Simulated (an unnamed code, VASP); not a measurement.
PbSb2S4: results and run times by method

The system is a crystal of composition PbSb2S4. A relaxation of cell and atoms at the r²SCAN+rVV10 level (7 atoms, 4×4×6 k mesh) needed 86 min in VASP, with 1 MPI rank on an Intel Xeon.

Starting cell: 7 atoms, space group Immm, edges of 7.586, 7.586 and 3.880 Å, angles of 75.2°, 75.2° and 53.8°, 24.68 Å³ per atom. Relaxation of cell and atoms, computed with VASP 6.6.1. Settings: plane waves to 550 eV with PAW (Pb_d, S, Sb); a 4×4×6 k mesh; no spin polarisation. r²SCAN+rVV10 took 86 min with 1 MPI rank on an Intel Xeon. Result: relaxed volume 25.35 Å³/atom, gap 0.38 eV.

The time of r²SCAN+rVV10 includes a first relaxation with PBE, which took 11 min.

Starting cell: 7 atoms, space group C2/m, edges of 6.793, 6.793 and 5.194 Å, angles of 90.9°, 90.9° and 64.2°, 30.82 Å³ per atom. Relaxation of cell and atoms, computed with the unnamed code. Further output: fields on a grid. Settings: plane waves to 420 eV with PAW; a 4×4×4 k mesh; no spin polarisation. PBEsol result: relaxed volume 24.68 Å³/atom, gap 0.11 eV.

Each step of the r²SCAN+rVV10 run was launched with:
    mpirun -np 1 vasp_std > vasp.out

Times are wall-clock times, each measured once on a shared host, where other jobs can slow it. The unnamed code was a development build of December 2026. Gaps are read on the k mesh, which can miss the band edges. The results hold for the settings shown, and need not be converged.
